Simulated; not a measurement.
# Timings for Al3H: PBE, CCSDT(Q) and more

Al3H has 4 atoms, and is taken here with a charge of +1 and with spin multiplicity 2. A run at the CCSDT(Q)/cc-pVTZ level (116 basis functions) finished in 26 s, on one NVIDIA H100 GPU and 2 threads of an AMD EPYC 7R13 (Zen 3). Every run below took under a minute.

Neighbour distances: Al–Al 2.73 Å, Al–H 1.83 Å. Single points, computed with an electronic-structure code. Settings: cc-pVTZ (116 functions); unrestricted.

| Method | Energy (hartree) | Correlation energy (hartree) | Wall time | Hardware | Notes |
| --- | --- | --- | --- | --- | --- |
| LDA | −724.43519 | – | 12 s | 1 × NVIDIA H100 + 2 threads, AMD EPYC 7R13 (Zen 3) |  |
| PBE | −727.19104 | – | 12 s | 1 × NVIDIA H100 + 2 threads, AMD EPYC 7R13 (Zen 3) |  |
| r²SCAN | −727.50183 | – | 13 s | 1 × NVIDIA H100 + 2 threads, AMD EPYC 7R13 (Zen 3) |  |
| HF | −726.07643 | – | 13 s | 1 thread, AMD EPYC 7R13 (Zen 3) |  |
| B3LYP | −727.66050 | – | 7.0 s | 1 × NVIDIA H100 + 2 threads, AMD EPYC 7R13 (Zen 3) |  |
| PBE0 | −727.25352 | – | 8.5 s | 1 × NVIDIA H100 + 2 threads, AMD EPYC 7R13 (Zen 3) |  |
| ωB97M-V | −727.55407 | – | 11 s | 1 × NVIDIA H100 + 2 threads, AMD EPYC 7R13 (Zen 3) |  |
| B2PLYP | −727.24489 | – | 11 s | 1 × NVIDIA H100 + 2 threads, AMD EPYC 7R13 (Zen 3) | 15 frozen orbitals |
| RPA@PBE | −726.41032 | −0.36293 | 28 s | 1 × NVIDIA H100 + 2 threads, AMD EPYC 7R13 (Zen 3) | 15 frozen orbitals |
| CCSD(T) | −726.28085 | −0.20440 | 18 s | 1 × NVIDIA H100 + 2 threads, AMD EPYC 7R13 (Zen 3) | 15 frozen orbitals |
| CCSDT(Q) | −726.28371 | −0.20726 | 26 s | 1 × NVIDIA H100 + 2 threads, AMD EPYC 7R13 (Zen 3) | 15 frozen orbitals |

No ratio to PBE is drawn for the higher levels, because of searches for a lower state. ⟨S²⟩ of the unrestricted determinant reaches 0.96, against 0.75 for a pure spin state. CCSDT(Q) lies 2.86 millihartree below CCSD(T). The T1 diagnostic reaches 0.050, so coupled cluster is less dependable here than usual.

Another geometry was used too. Neighbour distances: Al–Al 2.59 Å, Al–H 1.87 Å. Single points, run with an electronic-structure code.

| Method | Basis | Energy (hartree) | Wall time | Hardware | Notes |
| --- | --- | --- | --- | --- | --- |
| PBE | cc-pVTZ (116 functions) | −727.19293 | 14 s | 1 × NVIDIA H100 + 2 threads, AMD EPYC 7R13 (Zen 3) | unrestricted |
| SC-NEVPT2(9,9) | cc-pVDZ (59 functions) | −726.18996 | 48 s | 1 thread, Arm Neoverse N1 | frozen core; restricted open-shell |

No cost ratio is given, since the runs differ in hardware and settings. A busy host probably lengthened the run of PBE/cc-pVTZ.

The CCSDT(Q)/cc-pVTZ run was launched with `dft run in.yaml --threads 2 --pin off --events-out ev --progress --plain --max-ram 24576MiB --backend cuda --devices 0, --max-vram 18GiB`.

Each time is the wall time of a single run on a host shared with other jobs, which makes it rough. Other jobs may have used the GPU too. The program was a development build of December 2026, and later builds may differ in speed. Unless noted, its times include a search for a lower state from other starts. The results hold for the settings shown, and need not be converged.
